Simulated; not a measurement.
Timings for BHO2F: PBE, CCSD(T) and more

BHO2F has 5 atoms, and is taken here with a charge of −1 and with spin multiplicity 1. A run at the CCSD(T)/def2-TZVPPD level (174 basis functions) needed 15 s, on 2 threads of an Intel Xeon Platinum 8488C (Sapphire Rapids).

Neighbour distances: B–O 1.25 to 1.27 Å, F–H 1.00 Å. No bond of normal length joins BO2 and HF, which come within 1.41 Å. Single points, computed with an electronic-structure code. Settings: def2-TZVPPD (174 functions). Hardware for each run: 2 threads of an Intel Xeon Platinum 8488C (Sapphire Rapids).

Method     Energy (hartree)  Correlation energy (hartree)  HOMO–LUMO gap (eV)  Wall time  Notes
PBE-D4     −275.78453        –                             –                   1.1 s
r²SCAN-D4  −275.93649        –                             –                   1.8 s
B3LYP-D4   −276.08260        –                             –                   1.9 s
PBE0-D4    −275.77589        –                             6.75                2.1 s
ωB97M-V    −275.99497        –                             –                   4.3 s
CCSD(T)    −275.60235        −0.87721                      –                   15 s       4 frozen orbitals

With matching settings and hardware, r²SCAN-D4 took about 1.7 times as long as PBE-D4, ωB97M-V about 4.1 times and CCSD(T) about 14 times.

The CCSD(T) run was launched with:
    dft run in.yaml --threads 2 --pin off --events-out ev --progress --plain --max-ram 4352MiB

Each time is the wall time of a single run on a host shared with other jobs, which makes it rough. The times of the program are those of a development build of December 2026. Unless noted, its times include a search for a lower state from other starts. The results hold for the settings shown, and need not be converged.
